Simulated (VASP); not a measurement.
# What PBE and r²SCAN cost for CoF

The system is a crystal of composition CoF. A run at the r²SCAN level (2 atoms, 10×10×5 k mesh) finished in 94 s in VASP, with 1 MPI rank on an AMD EPYC 7R13 (Zen 3). Every run below took under five minutes.

Cell: 2 atoms, space group P-6m2, edges of 2.413, 2.413 and 3.941 Å, angles of 90°, 90° and 120°, 9.94 Å³ per atom. Single points with forces and stress, computed with VASP 6.6.1. Settings: a 10×10×5 k mesh; no spin polarisation.

| Method | Basis | Gap (eV) | Pressure (GPa) | Wall time | Hardware |
| --- | --- | --- | --- | --- | --- |
| PBE | PAW (Co, F), 600 eV | none | −1.1 | 9.5 s | 1 MPI rank, Intel Xeon |
| r²SCAN | PAW (Co, F), 660 eV | none | −7.5 | 94 s | 1 MPI rank, AMD EPYC 7R13 (Zen 3) |

No cost ratio is given, since the runs differ in hardware and settings. The time of r²SCAN includes a first step with PBE, which took 26 s.

Each step of the r²SCAN run was launched with `mpirun -np 1 vasp_std > vasp.out`.

Each time is the wall time of a single run on a host shared with other jobs, which makes it rough. The results hold for the settings shown, and need not be converged.
